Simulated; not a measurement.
# Sn36SbSe35 at 3 levels of theory: results, times and hardware

The system is a supercell of composition Sn36SbSe35. A run at the HSE06 level (72 atoms, 1×1×1 shifted k mesh) needed 2.2 min, on one NVIDIA H100 GPU and 4 threads of an AMD EPYC 7R13 (Zen 3), building on an earlier run. Every run below took under five minutes.

Cell: 72 atoms, edges of 11.812, 12.624 and 13.676 Å, angles of 90°, 28.32 Å³ per atom. Single points with forces, computed with an electronic-structure code. Settings: spin-polarised; total moment held. Each run used one NVIDIA H100 GPU and 4 threads of an AMD EPYC 7R13 (Zen 3).

| Method | Basis | k mesh | Gap (eV) | Largest force (eV/Å) | Net moment (μB) | Wall time | Notes |
| --- | --- | --- | --- | --- | --- | --- | --- |
| PBE | PAW (an earlier set), 420 eV | 2×2×2 shifted | 0.10 | 0.060 | 1.00 | 50 s | started from an earlier run; also populations, field gradients and analysis of states |
| r²SCAN | PAW (an earlier set), 500 eV | 1×1×1 shifted | 0.26 | 0.247 | 1.00 | 9.4 s |  |
| HSE06 | PAW (an earlier set), 420 eV | 1×1×1 shifted | – | 0.246 | – | 2.2 min | started from an earlier run; also populations, field gradients and analysis of states |

No ratio to PBE is drawn for r²SCAN or HSE06, since the runs differ in settings. At one k point in this cell, the results of HSE06 may be off.

Times are wall-clock times, each measured once on a shared host, where other jobs can slow it. Other jobs may have used the GPU too. The times of the program are those of a development build of December 2026. With spin, its times can include a search for a lower state. Gaps lie between the cell's highest filled and lowest empty level on the k mesh. The results hold for the settings shown, and need not be converged.
